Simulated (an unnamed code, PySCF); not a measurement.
# C4H10Ge at 3 levels of theory: results, times and hardware

C4H10Ge (SMILES [GeH3][CH]1CCC1) has 15 atoms, and is taken here as neutral and with spin multiplicity 1.

Neighbour distances: Ge–C 1.98 Å, C–C 1.53 to 1.54 Å, Ge–H 1.50 Å, C–H 1.09 Å. Single points, computed with the unnamed code. Each run used 4 threads of an Arm Neoverse V1.
- r²SCAN-D4 (def2-SVP, 138 functions; no search from other starts): 1.9 s; energy −2234.91887 hartree
- HF (STO-3G, 48 functions): 0.22 s; energy −2207.21374 hartree

No ratio is drawn from the two times, since the runs differ in settings.

Another geometry was used too. Neighbour distances: Ge–C 1.96 Å, C–C 1.54 to 1.55 Å, Ge–H 1.54 Å, C–H 1.10 Å. TDDFT calculation with polarisability, computed with PySCF 2.14.0 (with in-house routines). Settings: def2-SVPD (198 functions); density fitting; continuum solvent, dichloromethane; B3LYP (6 singlets). Result: lowest singlet excitation 6.95 eV, HOMO–LUMO gap 7.81 eV.

The r²SCAN-D4/def2-SVP run was launched with `dft run input.yaml --threads 4 --pin off --max-ram 7830MiB --events-out events.jsonl --progress --plain --runs-dir runs`.

Times are wall-clock times, each measured once on a shared host, where other jobs can slow it. The unnamed code was a development build of December 2026, and later builds may differ in speed. Unless noted, its times include a search for a lower state from other starts. Results belong to these settings; their convergence is not shown here.
